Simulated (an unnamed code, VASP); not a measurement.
# Timings for Si16SO31: PBE, HSE06 and more

The system is a supercell of composition Si16SO31 with a charge of −1 per cell. A run at the HSE06 level (48 atoms, 1×1×1 k mesh) finished in 24 s in the unnamed code, on 8 threads of an AMD EPYC 9R45 (Zen 5), building on an earlier run.

Cell: 48 atoms, edges of 10.098 Å, angles of 119.6°, 119.6° and 90.7°, 15.27 Å³ per atom. Single points with forces, run with the unnamed code. Settings: spin-polarised; total moment held. Each run used 8 threads of an AMD EPYC 9R45 (Zen 5).
- PBE (plane waves to 420 eV with PAW (an earlier set); 2×2×2 shifted mesh; started from an earlier run; also populations, field gradients and analysis of states): 15 s; no gap, largest force 0.213 eV/Å, net moment 1.00 μB
- r²SCAN (plane waves to 500 eV with PAW (an earlier set); 1×1×1 mesh): 6.1 s; gap 0.10 eV, largest force 0.380 eV/Å, net moment 1.00 μB
- HSE06 (plane waves to 420 eV with PAW (an earlier set); 1×1×1 mesh; started from an earlier run; also populations, field gradients and analysis of states): 24 s; gap 0.28 eV, largest force 0.445 eV/Å, net moment 1.00 μB

No ratio to PBE is drawn for r²SCAN or HSE06, since the runs differ in settings. At one k point in this cell, the results of HSE06 may be off.

The cell is the same as above. Single points with forces, stress and populations, run with VASP 6.6.1. Settings: plane waves to 520 eV with PAW (O, S, Si); a 1×1×1 k mesh; spin-polarised; total moment held.
- PBE (also fields on a grid): largest force 0.082 eV/Å, net moment 1.00 μB
- HSE06 (PRECFOCK = Fast; also field gradients): largest force 0.458 eV/Å, net moment 1.00 μB

The HSE06 (unnamed code) run was launched with `dft run input.yaml --threads 8 --pin off --max-ram 18841MiB --backend cpu --events-out ev --progress --plain --runs-dir out`.

Each time is the wall time of a single run on a shared host, where other jobs can slow it. The unnamed code was a development build of December 2026, and later builds may differ in speed. With spin, its times can include a search for a lower state. Gaps lie between the cell's highest filled and lowest empty level on the k mesh. The 1×1×1 mesh is coarse, and a denser one would cost more. Results belong to these settings; their convergence is not shown here.
